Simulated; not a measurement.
# InBSiO at 2 levels of theory: results, times and hardware

InBSiO (SMILES [O]1[B]2[Si][In]12) has 4 atoms, and is taken here as neutral and with spin multiplicity 3, which need not be its ground state. A run at the r²SCAN-D4/def2-SVP level (72 basis functions) needed 2.8 s, on 1 thread of an Intel Xeon 6975P-C (Granite Rapids). Every run below took under ten seconds.

Neighbour distances include: In–Si 2.80 Å, In–O 2.44 Å, In–B 2.69 Å, B–Si 1.92 Å. Single points, computed with an electronic-structure code. Settings: unrestricted. Each one ran with 1 thread of an Intel Xeon 6975P-C (Granite Rapids).

| Method | Basis | Energy (hartree) | Wall time | Notes |
| --- | --- | --- | --- | --- |
| r²SCAN-D4 | def2-SVP (72 functions) | −579.53117 | 2.8 s | no search from other starts; core potential |
| HF | STO-3G (46 functions) | −6066.63905 | 3.6 s |  |

No ratio is drawn from the two times, since the runs differ in settings.

The r²SCAN-D4/def2-SVP run was launched with `dft run input.yaml --threads 1 --pin off --max-ram 2610MiB --events-out events.jsonl --progress --plain --runs-dir runs`.

Times are wall-clock times, each measured once on a host shared with other jobs, which makes it rough. The times of the program are those of a development build of December 2026. Unless noted, its times include a search for a lower state from other starts. Results belong to these settings; their convergence is not shown here.
